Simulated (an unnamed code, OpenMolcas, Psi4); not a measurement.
# CH3BN at 14 levels of theory: results, times and hardware

CH3BN has 6 atoms, and is taken here with a charge of −1 and with spin multiplicity 1. A run at the CCSD(T)/def2-TZVPPD level (162 basis functions) took 9.5 s in the unnamed code, on 4 threads of an Arm Neoverse V1, building on an earlier run.

Neighbour distances: C–N 1.16 Å, B–C 1.58 Å, B–H 1.23 Å. Single points, run with the unnamed code. Settings: no search from other starts; started from an earlier run. Each run used 4 threads of an Arm Neoverse V1.

| Method | Basis | Energy (hartree) | Correlation energy (hartree) | HOMO–LUMO gap (eV) | Wall time | Notes |
| --- | --- | --- | --- | --- | --- | --- |
| PBE-D4 | def2-TZVPD (138 functions) | −119.44637 | – | 5.05 | 0.65 s |  |
| revPBE-D4 | def2-TZVPD (138 functions) | −119.58482 | – | 4.92 | 0.60 s |  |
| B97M-V | def2-TZVPD (138 functions) | −119.60639 | – | 5.40 | 2.3 s |  |
| r²SCAN-D4 | def2-TZVPD (138 functions) | −119.53066 | – | 6.09 | 1.2 s |  |
| HF | def2-TZVPD (138 functions) | −118.82072 | – | 10.57 | 0.35 s |  |
| PBE0-D4 | def2-TZVPD (138 functions) | −119.45358 | – | 6.65 | 0.70 s |  |
| r²SCANh-D4 | def2-TZVPD (138 functions) | −119.52391 | – | 6.60 | 1.3 s |  |
| ωB97M-V | def2-TZVPD (138 functions) | −119.55495 | – | 9.24 | 2.4 s |  |
| MP2 | def2-TZVPD (138 functions) | −119.29652 | −0.47580 | – | 0.55 s | 3 frozen orbitals |
| RPA@PBE | def2-TZVPD (138 functions) | −119.56891 | −0.77748 | – | 1.3 s | 3 frozen orbitals |
| CCSD(T) | def2-TZVPPD (162 functions) | −119.34655 | −0.52540 | – | 9.5 s | 3 frozen orbitals |

No ratio to PBE-D4/def2-TZVPD is drawn for the higher levels, because of different settings or a start from an earlier run.

Another geometry was used too. Neighbour distances: C–N 1.16 Å, B–C 1.56 Å, B–H 1.22 Å. Single points, run with Psi4 1.11.

| Method | Basis | Energy (hartree) | Correlation energy (hartree) | HOMO–LUMO gap (eV) | Hardware | Notes |
| --- | --- | --- | --- | --- | --- | --- |
| HF | def2-SVPD (84 functions) | −118.68630 | – | 11.73 | 1 thread, Intel Xeon 6975P-C (Granite Rapids) | also forces |
| BHLYP | def2-SVPD (84 functions) | −119.39849 | – | 8.90 | 1 thread, Intel Xeon at 2.5 GHz (Skylake/Cascade Lake) | also forces |
| MP2 | 6-311G** (72 functions) | −119.21737 | −0.41704 | – | 1 thread, Intel Xeon Platinum 8375C (Ice Lake) | 3 frozen orbitals |
| CCSD(T) | def2-SVP (57 functions) | −119.11064 | −0.43304 | – | 1 thread, Intel Xeon 6975P-C (Granite Rapids) | 3 frozen orbitals |

No ratio to HF/def2-SVPD is drawn for BHLYP/def2-SVPD, MP2/6-311G** or CCSD(T)/def2-SVP, since the runs differ in hardware or settings.

The geometry is the same as just above. Single points, run with OpenMolcas 26.06. Hardware for each run: 1 thread of an Arm Neoverse V2.

| Method | Basis | Energy (hartree) | Correlation energy (hartree) | HOMO–LUMO gap (eV) | Notes |
| --- | --- | --- | --- | --- | --- |
| r²SCAN | 6-31G* (48 functions) | −119.46766 | – | 7.79 | also forces |
| HF | def2-SVP (57 functions) | −118.67760 | – | 16.65 | also forces |
| B3LYP | 6-31G* (48 functions) | −119.55147 | – | 9.21 | also forces |
| MP2 | 6-311G** (72 functions) | −119.21737 | −0.41704 | – | 3 frozen orbitals |
| CCSD(T) | def2-SVP (57 functions) | −119.11064 | −0.43304 | – | 3 frozen orbitals |

The CCSD(T)/def2-TZVPPD run was launched with `dft run in.yaml --threads 4 --pin off --events-out ev --progress --plain --max-ram 3916MiB`.

Times are wall-clock times, each measured once on a shared host, where other jobs can slow it. The unnamed code was a development build of December 2026, and later builds may differ in speed. Results belong to these settings; their convergence is not shown here.
